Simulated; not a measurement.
What PBE and CCSD(T) cost for VSF3

VSF3 has 5 atoms, and is taken here as neutral and with spin multiplicity 1. A run at the CCSD(T)/def2-TZVPP level (199 basis functions) needed 2.8 min, on 4 threads of an Arm Neoverse V1, building on an earlier run. Every run below took under five minutes.

Neighbour distances: V–S 2.00 Å, V–F 1.70 Å. Single points, computed with an electronic-structure code. Settings: no search from other starts. Each one ran with 4 threads of an Arm Neoverse V1.

Method     Basis                       Energy (hartree)  Correlation energy (hartree)  HOMO–LUMO gap (eV)  Dipole (D)  Wall time  Notes
BLYP-D4    def2-TZVP (175 functions)   −1642.14772       –                             2.71                –           1.7 s      started from an earlier run
PBE-D4     def2-TZVP (175 functions)   −1641.44662       –                             2.76                0.17        1.9 s      started from an earlier run; also forces
r²SCAN-D4  def2-TZVP (175 functions)   −1641.92606       –                             2.99                –           3.8 s      started from an earlier run
HF         cc-pVTZ (192 functions)     −1638.92192       –                             –                   –           5.5 s
B3LYP-D4   def2-TZVP (175 functions)   −1642.10769       –                             4.35                –           2.6 s      started from an earlier run
LC-ωPBE    def2-TZVP (175 functions)   −1641.57003       –                             9.60                –           2.4 s      started from an earlier run
PBE0-D4    def2-TZVP (175 functions)   −1641.42394       –                             4.82                –           3.0 s      started from an earlier run
B2PLYP     def2-TZVP (175 functions)   −1641.63586       –                             –                   –           4.4 s      13 frozen orbitals; started from an earlier run
MP2        def2-TZVP (175 functions)   −1640.42457       −1.51719                      –                   –           11 s       13 frozen orbitals; started from an earlier run
RPA@PBE    def2-TZVP (175 functions)   −1640.93718       −2.16282                      –                   –           3.9 s      13 frozen orbitals; started from an earlier run
CCSD(T)    def2-TZVPP (199 functions)  −1640.50720       −1.59163                      –                   –           2.8 min    13 frozen orbitals; started from an earlier run

No ratio to PBE-D4/def2-TZVP is drawn for the higher levels, since the runs differ in settings.

The CCSD(T)/def2-TZVPP run was launched with:
    dft run in.yaml --threads 4 --pin off --events-out ev --progress --plain --max-ram 3916MiB

Each time is the wall time of a single run on a shared host, where other jobs can slow it. The program was a development build of December 2026, and later builds may differ in speed. Results belong to these settings; their convergence is not shown here.
